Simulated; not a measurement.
# How long does CAM-B3LYP take for CH7GaSSi?

CH7GaSSi has 11 atoms, and is taken here with a charge of −1 and with spin multiplicity 2. A run at the CAM-B3LYP/def2-TZVPP level (261 basis functions) took 18 s, on 4 threads of an Arm Neoverse V2. Every run below took under a minute.

Neighbour distances include: Ga–S 2.78 Å, Ga–Si 2.35 Å, Si–S 2.23 Å, Si–C 1.87 Å. Single point with forces, run with an electronic-structure code. Settings: def2-TZVPP (261 functions); unrestricted. CAM-B3LYP took 18 s on 4 threads of an Arm Neoverse V2. Result: energy −2654.99650 hartree.

Another geometry was used too. Neighbour distances include: Ga–Si 2.31 Å, Si–S 2.33 Å, Si–C 1.87 Å, Ga–H 1.56 to 1.60 Å. The geometry need not be a minimum. Single point with forces, computed with an electronic-structure code. Settings: cc-pVDZ (112 functions); restricted open-shell; density fitting. B97M-V took 14 s on 4 threads of an Arm Neoverse V2. Result: energy −2654.27817 hartree.

The CAM-B3LYP/def2-TZVPP run was launched with `dft run in.yaml --threads 4 --pin off --events-out ev --progress --plain --max-ram 10444MiB`.

Each time is the wall time of a single run on a shared host, where other jobs can slow it. The program was a development build of December 2026, and later builds may differ in speed. Unless noted, its times include a search for a lower state from other starts. The results hold for the settings shown, and need not be converged.
